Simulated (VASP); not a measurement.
# How long does HSE06 take for Si63P?

The system is a supercell of composition Si63P. A run at the HSE06 level (64 atoms, 1×1×1 k mesh) took 24 min in VASP, on one NVIDIA H100 GPU and 4 MPI ranks on an AMD EPYC 7R13 (Zen 3).

Cell: 64 atoms, edges of 10.862 Å, angles of 90°, 20.02 Å³ per atom. Single points with forces, stress and populations, run with VASP 6.6.1. Settings: a 1×1×1 k mesh; spin-polarised; total moment held.

| Method | Basis | Pressure (GPa) | Largest force (eV/Å) | Net moment (μB) | Wall time | Hardware | Notes |
| --- | --- | --- | --- | --- | --- | --- | --- |
| PBE | PAW (P, Si), 400 eV | 2.4 | 0.004 | 1.00 | 7.4 min | 1 MPI rank, Intel Xeon |  |
| r²SCAN | PAW (P, Si), 440 eV | 0.9 | 0.014 | 1.00 | 7.4 min | 1 × NVIDIA H100 + 4 MPI ranks, AMD EPYC 7R13 (Zen 3) | also field gradients |
| HSE06 | PAW (P, Si), 400 eV | 0.5 | 0.045 | 1.00 | 24 min | 1 × NVIDIA H100 + 4 MPI ranks, AMD EPYC 7R13 (Zen 3) | PRECFOCK = Fast; also field gradients |

No ratio to PBE is drawn for r²SCAN or HSE06, since the runs differ in hardware and settings. The times of r²SCAN and HSE06 include a first step with PBE, which took 3.8 min and 5.0 min. A busy host probably lengthened the run of HSE06.

Each step of the HSE06 run was launched with `mpirun -np 4 vasp_std > vasp.out`.

Times are wall-clock times, each measured once on a shared host, where other jobs can slow it. Other jobs may have used the GPU too. Results belong to these settings; their convergence is not shown here.
